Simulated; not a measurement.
# SiPH3O at 4 levels of theory: results, times and hardware

SiPH3O (SMILES [O-][SiH2][PH]) has 6 atoms, and is taken here with a charge of −1 and with spin multiplicity 2. A run at the CCSD(T)/def2-SVPD level (95 basis functions) finished in 11 s, on 2 threads of an Arm Neoverse V2. Every run below took under a minute.

Neighbour distances: Si–P 2.33 Å, Si–O 1.59 Å, P–H 1.44 Å, Si–H 1.52 to 1.53 Å. Single points, computed with an electronic-structure code. Settings: unrestricted. Hardware for each run: 2 threads of an Arm Neoverse V2.
- PBE0 (def2-TZVPD, 153 functions; also forces): 5.7 s; energy −707.63647 hartree
- MP2 (def2-TZVPPD, 187 functions; 11 frozen orbitals): 8.7 s; energy −706.88314 hartree, correlation energy −0.51574 hartree
- CCSD(T) (def2-SVPD, 95 functions; 11 frozen orbitals): 11 s; energy −706.53176 hartree, correlation energy −0.47638 hartree

No ratio to PBE0/def2-TZVPD is drawn for MP2/def2-TZVPPD or CCSD(T)/def2-SVPD, since the runs differ in settings.

Another geometry was used too. Neighbour distances: Si–P 2.33 Å, Si–O 1.53 Å, P–H 1.37 Å, Si–H 1.49 Å. Single point, run with an electronic-structure code. Settings: def2-SVPD (95 functions); unrestricted; no search from other starts. r²SCAN-D4 took 2.5 s on 2 threads of an Arm Neoverse V2. Result: energy −707.57141 hartree.

The CCSD(T)/def2-SVPD run was launched with `dft run input.yaml --threads 2 --pin off --max-ram 4350MiB --events-out events.jsonl --progress --plain --runs-dir runs`.

Times are wall-clock times, each measured once on a shared host, where other jobs can slow it. The program was a development build of December 2026, and later builds may differ in speed. Unless noted, its times include a search for a lower state from other starts. Results belong to these settings; their convergence is not shown here.
